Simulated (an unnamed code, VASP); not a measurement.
# What r²SCAN cost for CdS

The system is a crystal of composition CdS. A run at the r²SCAN level (2 atoms, 14×14×14 k mesh) needed 13 s in the unnamed code, on 1 thread of an AMD EPYC 9R45 (Zen 5).

Starting cell: 2 atoms, space group I4mm, edges of 4.171 Å, angles of 127°, 127° and 78.3°, 22.43 Å³ per atom. Relaxation of cell and atoms, computed with VASP 6.6.1. Settings: plane waves to 500 eV with PAW (Cd, S); a 14×14×14 k mesh; no spin polarisation; PBE. Result: relaxed volume 22.56 Å³/atom, gap 0.47 eV.

A busy host probably lengthened the run of PBE.

Another cell: 2 atoms, space group I4mm, edges of 4.178 Å, angles of 127.1°, 127.1° and 78°, 22.46 Å³ per atom. Single point with forces and stress, run with the unnamed code. Settings: plane waves to 500 eV with PAW; a 14×14×14 k mesh; no spin polarisation. r²SCAN took 13 s on 1 thread of an AMD EPYC 9R45 (Zen 5). Result: gap 0.90 eV, pressure −1.7 GPa, largest force 0.031 eV/Å.

The r²SCAN run was launched with `dft run input.yaml --threads 1 --pin off --max-ram 2560MiB --backend cpu --events-out ev --progress --plain --runs-dir out`.

Times are wall-clock times, each measured once on a shared host, where other jobs can slow it. The unnamed code was a development build of December 2026, and later builds may differ in speed. Gaps are read on the k mesh, which can miss the band edges. Results belong to these settings; their convergence is not shown here.
